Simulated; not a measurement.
# In2HBrCl at 2 levels of theory: results, times and hardware

In2HBrCl (SMILES [Cl]1->[In][Br]->[In]1.[H]) has 5 atoms, and is taken here as neutral and with spin multiplicity 2. A run at the r²SCAN-D4/def2-SVP level (107 basis functions) needed 5.1 s, on 2 threads of an Arm Neoverse V1.

Neighbour distances: In–Br 3.00 Å, In–Cl 2.66 Å. No bond of normal length joins In2BrCl and H, which come within 2.59 Å. Single points, run with an electronic-structure code. Settings: unrestricted. Each run used 2 threads of an Arm Neoverse V1.
- r²SCAN-D4 (def2-SVP, 107 functions; no search from other starts; core potential): 5.1 s; energy −3414.97259 hartree
- HF (STO-3G, 82 functions): 10 s; energy −14365.60235 hartree

No cost ratio is given, since the runs differ in settings. ⟨S²⟩ of the unrestricted determinant reaches 0.98, against 0.75 for a pure spin state.

The r²SCAN-D4/def2-SVP run was launched with `dft run input.yaml --threads 2 --pin off --max-ram 4350MiB --events-out events.jsonl --progress --plain --runs-dir runs`.

Each time is the wall time of a single run on a host shared with other jobs, which makes it rough. The program was a development build of December 2026, and later builds may differ in speed. Unless noted, its times include a search for a lower state from other starts. Results belong to these settings; their convergence is not shown here.
